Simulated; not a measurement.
# What ωB97X-V and CAM-B3LYP cost for C9H16

C9H16 (SMILES CCC#CCCCCC) has 25 atoms, and is taken here as neutral and with spin multiplicity 3, which need not be its ground state. A run at the CAM-B3LYP/def2-TZVPD level (477 basis functions) took 30 s, on one NVIDIA H100 GPU and 4 threads of an AMD EPYC 7R13 (Zen 3).

Neighbour distances: C–C 1.20 to 1.53 Å, C–H 1.09 to 1.10 Å. Single points, run with an electronic-structure code. Settings: unrestricted.

| Method | Basis | Energy (hartree) | Dipole (D) | Wall time | Hardware | Notes |
| --- | --- | --- | --- | --- | --- | --- |
| CAM-B3LYP | def2-TZVPD (477 functions) | −352.24604 | – | 30 s | 1 × NVIDIA H100 + 4 threads, AMD EPYC 7R13 (Zen 3) |  |
| ωB97X-V | STO-3G (61 functions) | −348.01524 | 0.08 | 41 s | 4 threads, AMD EPYC 7R13 (Zen 3) | also forces |

No cost ratio is given, since the runs differ in hardware and settings.

The CAM-B3LYP/def2-TZVPD run was launched with `dft run in.yaml --threads 4 --pin off --events-out ev --progress --plain --max-ram 66560MiB --backend cuda --devices 0, --max-vram 37GiB`.

Times are wall-clock times, each measured once on a shared host, where other jobs can slow it. Other jobs may have used the GPU too. The times of the program are those of a development build of December 2026. Unless noted, its times include a search for a lower state from other starts. The results hold for the settings shown, and need not be converged.
